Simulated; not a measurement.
# What PBE and CCSD(T) cost for Al2H6S2

Al2H6S2 has 10 atoms, and is taken here as neutral and with spin multiplicity 1. A run at the CCSD(T)/def2-TZVPP level (252 basis functions) finished in 5.7 min, on 4 threads of an Arm Neoverse V1, building on an earlier run. Every run below took under ten minutes.

Neighbour distances: Al–S 2.40 Å, S–H 1.35 Å, Al–H 1.58 Å. Single points, run with an electronic-structure code. Each one ran with 4 threads of an Arm Neoverse V1.

| Method | Basis | Energy (hartree) | Correlation energy (hartree) | HOMO–LUMO gap (eV) | Dipole (D) | Wall time | Notes |
| --- | --- | --- | --- | --- | --- | --- | --- |
| PBE-D4 | def2-TZVP (184 functions) | −1284.37473 | – | 5.62 | – | 1.9 s | no search from other starts; started from an earlier run |
| revPBE-D4 | def2-TZVP (184 functions) | −1284.76702 | – | 5.69 | – | 1.9 s | no search from other starts; started from an earlier run |
| B97M-V | def2-TZVP (184 functions) | −1284.68999 | – | 6.14 | – | 9.0 s | no search from other starts; started from an earlier run |
| r²SCAN-D4 | def2-TZVP (184 functions) | −1284.89067 | – | 6.23 | – | 4.5 s | no search from other starts; started from an earlier run |
| HF | def2-TZVP (184 functions) | −1282.54226 | – | 13.41 | – | 1.5 s | no search from other starts; started from an earlier run |
| CAM-B3LYP-D4 | def2-TZVP (184 functions) | −1285.03204 | – | 10.01 | – | 3.5 s | no search from other starts; started from an earlier run |
| PBE0 | def2-TZVP (184 functions) | −1284.48477 | – | – | 1.82 | 3.8 s | also forces |
| r²SCANh-D4 | def2-TZVP (184 functions) | −1284.88410 | – | 6.96 | – | 5.5 s | no search from other starts; started from an earlier run |
| PBE-QIDH | def2-TZVP (184 functions) | −1284.13267 | – | – | – | 4.7 s | 20 frozen orbitals; no search from other starts; started from an earlier run |
| MP2 | def2-TZVP (184 functions) | −1283.05928 | −0.51701 | – | – | 1.9 s | 20 frozen orbitals; no search from other starts; started from an earlier run |
| RPA@PBE | def2-TZVP (184 functions) | −1283.44290 | −0.95888 | – | – | 3.9 s | 20 frozen orbitals; no search from other starts; started from an earlier run |
| CCSD(T) | def2-TZVPP (252 functions) | −1283.17794 | −0.63364 | – | – | 5.7 min | 20 frozen orbitals; no search from other starts; started from an earlier run |

No ratio to PBE-D4/def2-TZVP is drawn for the higher levels, because of different settings or a start from an earlier run.

The CCSD(T)/def2-TZVPP run was launched with `dft run in.yaml --threads 4 --pin off --events-out ev --progress --plain --max-ram 3916MiB`.

Each time is the wall time of a single run on a shared host, where other jobs can slow it. The times of the program are those of a development build of December 2026. Unless noted, its times include a search for a lower state from other starts. The results hold for the settings shown, and need not be converged.
